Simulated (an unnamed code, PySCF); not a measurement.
# Timings for C2H6Si: CCSD(T) and more

C2H6Si (SMILES [CH2][SiH+]C) has 9 atoms, and is taken here with a charge of +1 and with spin multiplicity 2. A run at the CCSD(T)/def2-SVP level (76 basis functions) needed 16 s in the unnamed code, on 1 thread of an Intel Xeon at 2.5 GHz (Skylake/Cascade Lake).

Neighbour distances: Si–C 1.81 to 1.83 Å, Si–H 1.48 Å, C–H 1.10 to 1.11 Å. Single points, computed with the unnamed code. Settings: unrestricted. Hardware for each run: 1 thread of an Intel Xeon at 2.5 GHz (Skylake/Cascade Lake).

| Method | Basis | Energy (hartree) | Correlation energy (hartree) | Wall time | Notes |
| --- | --- | --- | --- | --- | --- |
| PBE0 | def2-TZVPD (171 functions) | −368.78441 | – | 19 s | also forces |
| MP2 | def2-TZVPP (188 functions) | −368.31840 | −0.41375 | 12 s | 7 frozen orbitals |
| CCSD(T) | def2-SVP (76 functions) | −368.10573 | −0.39438 | 16 s | 7 frozen orbitals |

No ratio to PBE0/def2-TZVPD is drawn for MP2/def2-TZVPP or CCSD(T)/def2-SVP, since the runs differ in settings.

Another geometry was used too. Neighbour distances: Si–C 1.81 to 1.82 Å, Si–H 1.48 Å, C–H 1.10 to 1.11 Å. Single points, run with PySCF 2.14.0 (with in-house routines). Settings: unrestricted; density fitting. Each run used 1 thread of an Arm Neoverse V1.

| Method | Basis | Energy (hartree) |
| --- | --- | --- |
| TPSS | 6-31+G* (70 functions) | −368.99266 |
| ωB97X-D3(BJ) | def2-TZVP (135 functions) | −369.07783 |

The CCSD(T)/def2-SVP run was launched with `dft run input.yaml --threads 1 --pin off --max-ram 2610MiB --events-out events.jsonl --progress --plain --runs-dir runs`.

Times are wall-clock times, each measured once on a host shared with other jobs, which makes it rough. The times of the unnamed code are those of a development build of December 2026. Unless noted, its times include a search for a lower state from other starts. The results hold for the settings shown, and need not be converged.
